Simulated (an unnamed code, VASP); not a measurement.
# What r²SCAN cost for Li3GaAs2

The system is a crystal of composition Li3GaAs2. A relaxation of cell and atoms at the r²SCAN+rVV10 level (6 atoms, 8×8×4 k mesh) finished in 2.7 min in the unnamed code, on 2 threads of an AMD EPYC 7R13 (Zen 3).

Starting cell: 6 atoms, space group P4/mmm, edges of 3.302, 3.302 and 8.620 Å, angles of 90°, 15.67 Å³ per atom. Relaxation of cell and atoms, run with the unnamed code. Further output: fields on a grid. Settings: plane waves to 500 eV with PAW; an 8×8×4 k mesh; no spin polarisation. r²SCAN+rVV10 took 2.7 min on 2 threads of an AMD EPYC 7R13 (Zen 3). Result: relaxed volume 15.65 Å³/atom, no gap.

The cell is the same as at the start above. Single point with forces and stress, computed with VASP 6.6.1. Settings: plane waves to 750 eV with PAW (As, Ga_d, Li_sv); a 6×6×2 k mesh; no spin polarisation; PBEsol with 1 MPI rank on an AMD EPYC (Zen 4). Result: no gap, pressure 0.0 GPa, largest force 0.007 eV/Å.

The r²SCAN+rVV10 run was launched with `dft run input.yaml --threads 2 --pin off --max-ram 20275MiB --backend cpu --events-out ev --progress --plain --runs-dir out`.

Each time is the wall time of a single run on a host shared with other jobs, which makes it rough. The unnamed code was a development build of December 2026, and later builds may differ in speed. The results hold for the settings shown, and need not be converged.
